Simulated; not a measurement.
# Timings for C4H4BFS: r²SCAN, CCSD(T) and more

C4H4BFS (SMILES Bc1cscc1F) has 11 atoms, and is taken here as neutral and with spin multiplicity 1. A run at the CCSD(T)/def2-SVP level (122 basis functions) finished in 43 s, on 2 threads of an Intel Xeon at 2.5 GHz (Skylake/Cascade Lake). Every run below took under a minute.

Neighbour distances include: C–S 1.72 to 1.74 Å, C–F 1.33 Å, C–C 1.37 to 1.44 Å, B–C 1.53 Å. Single points, run with an electronic-structure code. Hardware for each run: 2 threads of an Intel Xeon at 2.5 GHz (Skylake/Cascade Lake).

| Method | Basis | Energy (hartree) | Correlation energy (hartree) | Wall time | Notes |
| --- | --- | --- | --- | --- | --- |
| MP2 | def2-TZVPP (284 functions) | −676.68001 | −1.14313 | 35 s | 11 frozen orbitals |
| CCSD(T) | def2-SVP (122 functions) | −676.06409 | −0.99087 | 43 s | 11 frozen orbitals |

No ratio is drawn from the two times, since the runs differ in settings.

Another geometry was used too. Neighbour distances include: C–S 1.71 to 1.72 Å, C–F 1.34 Å, C–C 1.36 to 1.43 Å, B–C 1.54 Å. Single point, computed with an electronic-structure code. Settings: def2-SVP (122 functions); no search from other starts. r²SCAN-D4 took 6.7 s on 2 threads of an Intel Xeon at 2.5 GHz (Skylake/Cascade Lake). Result: energy −677.17044 hartree, HOMO–LUMO gap 3.66 eV.

The CCSD(T)/def2-SVP run was launched with `dft run input.yaml --threads 2 --pin off --max-ram 5220MiB --events-out events.jsonl --progress --plain --runs-dir runs`.

Times are wall-clock times, each measured once on a shared host, where other jobs can slow it. The program was a development build of December 2026, and later builds may differ in speed. Unless noted, its times include a search for a lower state from other starts. The results hold for the settings shown, and need not be converged.
